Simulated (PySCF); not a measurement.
# Timings for La2: r²SCAN, CAM-B3LYP and more

La2 has 2 atoms, and is taken here with a charge of −1 and with spin multiplicity 4, which need not be its ground state. A run at the CAM-B3LYP level (64 basis functions) took 4.5 s in PySCF, on 2 threads of an Arm Neoverse V1, building on an earlier run. Every run below took under ten seconds.

Neighbour distances: La–La 3.24 Å. Single points with forces, run with PySCF 2.14.0. Settings: La def2-SVP with ECP46 (64 functions); unrestricted; density fitting; started from an earlier run. Each run used 2 threads of an Arm Neoverse V1.

| Method | Energy (hartree) | Wall time |
| --- | --- | --- |
| TPSS | −63.05528 | 4.0 s |
| r²SCAN | −63.07511 | 4.9 s |
| CAM-B3LYP | −62.93813 | 4.5 s |
| TPSSh | −63.03756 | 3.9 s |

No ratio to TPSS is drawn for CAM-B3LYP or TPSSh, because of a start from an earlier run. The highest filled level lies above zero in at least one run, where the extra charge is then held only by the finite basis. ⟨S²⟩ of the unrestricted determinant reaches 4.95, against 3.75 for a pure spin state.

The CAM-B3LYP run was launched with `OMP_NUM_THREADS=2 python run.py`.

Each time is the wall time of a single run on a shared host, where other jobs can slow it. Results belong to these settings; their convergence is not shown here.
